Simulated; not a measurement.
# GeF4 at 11 levels of theory: results, times and hardware

GeF4 has 5 atoms, and is taken here with a charge of −1 and with spin multiplicity 2. A run at the CCSD(T)/def2-SVP level (88 basis functions) took 58 s, on 1 thread of an Arm Neoverse V2. Every run below took under a minute.

Neighbour distances: Ge–F 1.77 to 1.83 Å. Single points, run with an electronic-structure code. Settings: def2-SVP (88 functions); unrestricted. Hardware for each run: 1 thread of an Arm Neoverse V2.

| Method | Energy (hartree) | Correlation energy (hartree) | Wall time | Notes |
| --- | --- | --- | --- | --- |
| PBE | −2475.27996 | – | 3.6 s |  |
| SVWN5 | −2470.30665 | – | 1.7 s |  |
| r²SCAN | −2475.80290 | – | 10 s |  |
| HF | −2472.69091 | – | 1.7 s |  |
| B3LYP | −2476.00788 | – | 5.1 s |  |
| PBE0-D4 | −2475.33210 | – | 5.4 s |  |
| ωB97M-V | −2475.75746 | – | 23 s |  |
| B2PLYP | −2475.30418 | – | 6.9 s | 13 frozen orbitals |
| MP2 | −2473.65506 | −0.96415 | 2.3 s | 13 frozen orbitals |
| RPA@PBE | −2473.99571 | −1.38036 | 6.0 s | 13 frozen orbitals |
| CCSD(T) | −2473.66852 | −0.97761 | 58 s | 13 frozen orbitals |

No ratio to PBE is drawn for the higher levels, because of different settings or searches for a lower state. MP2 gives 99 % of the correlation energy of CCSD(T).

The CCSD(T) run was launched with `dft run input.yaml --threads 1 --pin off --max-ram 3480MiB --events-out events.jsonl --progress --plain --runs-dir runs`.

Times are wall-clock times, each measured once on a shared host, where other jobs can slow it. The program was a development build of December 2026, and later builds may differ in speed. Unless noted, its times include a search for a lower state from other starts. Results belong to these settings; their convergence is not shown here.
